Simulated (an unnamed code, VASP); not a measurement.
# The cost of calculations on BaOs

The system is a crystal of composition BaOs. A run at the HSE06 level (2 atoms, 6×6×6 k mesh) took 46 min in VASP, with 1 MPI rank on an Intel Xeon.

Cell: 2 atoms, space group Pm-3m, edges of 3.728 Å, angles of 90°, 25.91 Å³ per atom. Single points, computed with VASP 6.6.1. Settings: plane waves to 520 eV with PAW (Ba_sv, Os); no spin polarisation.

| Method | k mesh | Gap (eV) | Pressure (GPa) | Wall time | Hardware |
| --- | --- | --- | --- | --- | --- |
| PBE | 8×8×8 | none | 1.8 | 12 s | 1 MPI rank, Intel Xeon Platinum 8488C (Sapphire Rapids) |
| r²SCAN | 8×8×8 | none | 1.8 | 51 s | 1 MPI rank, Intel Xeon Platinum 8488C (Sapphire Rapids) |
| HSE06 | 6×6×6 | none | 1.2 | 46 min | 1 MPI rank, Intel Xeon |

No ratio to PBE is drawn for r²SCAN or HSE06, because of different hardware or settings or possibly different loads on the hosts. The times of r²SCAN and HSE06 include a first step with PBE, which took 11 s and 10 s.

The cell is the same as above. Single points with forces and stress, run with the unnamed code. Settings: no spin polarisation. Each one ran with 2 threads of an Arm Neoverse V2.

| Method | Basis | k mesh | Gap (eV) | Pressure (GPa) | Notes |
| --- | --- | --- | --- | --- | --- |
| PBE | PAW, 420 eV | 8×8×8 | none | 0.0 |  |
| r²SCAN | PAW, 500 eV | 8×8×8 | none | −0.2 | also populations and fields on a grid |
| HSE06 | PAW, 420 eV | 6×6×6 | none | −0.5 | also populations and fields on a grid |

No ratio to PBE is drawn for r²SCAN or HSE06, since the runs differ in settings.

Each step of the HSE06 (VASP) run was launched with `mpirun -np 1 vasp_std > vasp.out`.

Times are wall-clock times, each measured once on a host shared with other jobs, which makes it rough. The unnamed code was a development build of December 2026. The results hold for the settings shown, and need not be converged.
